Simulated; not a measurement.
How long does CCSD(T) take for ZnGaSi2H3?

ZnGaSi2H3 has 7 atoms, and is taken here as neutral and with spin multiplicity 1. A run at the CCSD(T)/def2-SVP level (114 basis functions) finished in 14 s, on 2 threads of an Intel Xeon 6975P-C (Granite Rapids). Every run below took under a minute.

Neighbour distances: Ga–Si 2.72 Å, Zn–Si 2.35 Å, Si–Si 2.42 Å, Si–H 1.50 to 1.54 Å. Single points, computed with an electronic-structure code. Hardware for each run: 2 threads of an Intel Xeon 6975P-C (Granite Rapids).

Method   Basis                       Energy (hartree)  Correlation energy (hartree)  HOMO–LUMO gap (eV)  Dipole (D)  Wall time  Notes
PBE0     def2-TZVPD (218 functions)  −4284.26313       –                             1.91                3.08        11 s       also forces
MP2      def2-TZVPP (238 functions)  −4281.89830       −1.28899                      –                   –           9.9 s      24 frozen orbitals
CCSD(T)  def2-SVP (114 functions)    −4280.71335       −0.79986                      –                   –           14 s       24 frozen orbitals

No ratio to PBE0/def2-TZVPD is drawn for MP2/def2-TZVPP or CCSD(T)/def2-SVP, since the runs differ in settings.

The CCSD(T)/def2-SVP run was launched with:
    dft run input.yaml --threads 2 --pin off --max-ram 4350MiB --events-out events.jsonl --progress --plain --runs-dir runs

Each time is the wall time of a single run on a host shared with other jobs, which makes it rough. The program was a development build of December 2026, and later builds may differ in speed. Unless noted, its times include a search for a lower state from other starts. Results belong to these settings; their convergence is not shown here.
